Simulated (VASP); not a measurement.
# How long does r²SCAN take for CaCuN?

The system is a crystal of composition CaCuN. A run at the r²SCAN level (3 atoms, 5×5×5 k mesh) took 80 s in VASP, with 1 MPI rank on an AMD EPYC 7R13 (Zen 3). Every run below took under five minutes.

Cell: 3 atoms, space group P-6m2, edges of 4.167, 4.167 and 3.683 Å, angles of 90°, 90° and 120°, 18.46 Å³ per atom. Single point with forces, stress and fields on a grid, computed with VASP 6.6.1. Settings: plane waves to 600 eV with PAW (Ca_sv, Cu, N); a 5×5×5 k mesh; no spin polarisation. PBE took 28 s with 1 MPI rank on an AMD EPYC 7R13 (Zen 3). Result: gap 0.05 eV, pressure 0.8 GPa.

A busy host probably lengthened the run of PBE.

Another cell: 3 atoms, space group P-6m2, edges of 4.139, 4.139 and 3.658 Å, angles of 90°, 90° and 120°, 18.09 Å³ per atom. Single point with forces and stress, run with VASP 6.6.1. Settings: plane waves to 660 eV with PAW (Ca_sv, Cu, N); a 5×5×5 k mesh; no spin polarisation. r²SCAN took 80 s with 1 MPI rank on an AMD EPYC 7R13 (Zen 3). Result: gap 0.30 eV, pressure 1.0 GPa.

The time of r²SCAN includes a first step with PBE, which took 20 s. A busy host probably lengthened the run of r²SCAN.

Each step of the r²SCAN run was launched with `mpirun -np 1 vasp_std > vasp.out`.

Times are wall-clock times, each measured once on a host shared with other jobs, which makes it rough. Gaps are read on the k mesh, which can miss the band edges. Results belong to these settings; their convergence is not shown here.
